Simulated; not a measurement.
# C3H9Al at 3 levels of theory: results, times and hardware

C3H9Al has 13 atoms, and is taken here as neutral and with spin multiplicity 3, which need not be its ground state. A run at the PBE0-D4/def2-TZVP level (184 basis functions) took 9.0 s, on 4 threads of an Arm Neoverse V1. Every run below took under a minute.

Neighbour distances: Al–C 1.97 Å, C–H 1.11 Å. Single points, computed with an electronic-structure code. Settings: def2-TZVP (184 functions); unrestricted; no search from other starts. Each run used 4 threads of an Arm Neoverse V1.
- PBE-D4 (started from an earlier run): 3.4 s; energy −361.74057 hartree
- r²SCAN-D4 (started from an earlier run): 14 s; energy −361.94180 hartree
- PBE0-D4: 9.0 s; energy −361.77506 hartree

No ratio to PBE-D4 is drawn for r²SCAN-D4 or PBE0-D4, because of different settings or a start from an earlier run.

The PBE0-D4 run was launched with `dft run in.yaml --threads 4 --pin off --events-out ev --progress --plain --max-ram 3916MiB`.

Times are wall-clock times, each measured once on a host shared with other jobs, which makes it rough. The program was a development build of December 2026, and later builds may differ in speed. Results belong to these settings; their convergence is not shown here.
